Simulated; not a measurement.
# Timings for RbAgSe4: PBE and r²SCAN

The system is a periodic cell of composition RbAgSe4. A relaxation of cell and atoms at the r²SCAN level (24 atoms, 6×4×2 k mesh) needed 22 min, on 6 threads of an Intel Xeon Platinum 8488C (Sapphire Rapids).

Starting cell: 24 atoms, space group P2_12_12_1, edges of 5.809, 8.927 and 13.435 Å, angles of 90°, 29.03 Å³ per atom. Relaxation of cell and atoms, computed with an electronic-structure code. Settings: plane waves to 500 eV with PAW (an earlier set); a 6×4×2 k mesh; no spin polarisation. r²SCAN took 22 min on 6 threads of an Intel Xeon Platinum 8488C (Sapphire Rapids). Result: relaxed volume 29.75 Å³/atom, gap 1.43 eV.

Starting cell: 24 atoms, space group P2_12_12_1, edges of 5.821, 9.036 and 13.536 Å, angles of 90°, 29.67 Å³ per atom. Relaxation of cell and atoms, computed with an electronic-structure code. Settings: plane waves to 420 eV with PAW; a 4×4×2 k mesh; no spin polarisation. PBE took 18 min on 4 threads of an Intel Xeon at 2.5 GHz (Skylake/Cascade Lake). Result: relaxed volume 31.25 Å³/atom, gap 1.17 eV.

The r²SCAN run was launched with `dft run input.yaml --threads 6 --pin off --max-ram 14336MiB --backend cpu --events-out ev --progress --plain --runs-dir out`.

Each time is the wall time of a single run on a host shared with other jobs, which makes it rough. The times of the program are those of a development build of December 2026. Gaps are read on the k mesh, which can miss the band edges. Results belong to these settings; their convergence is not shown here.
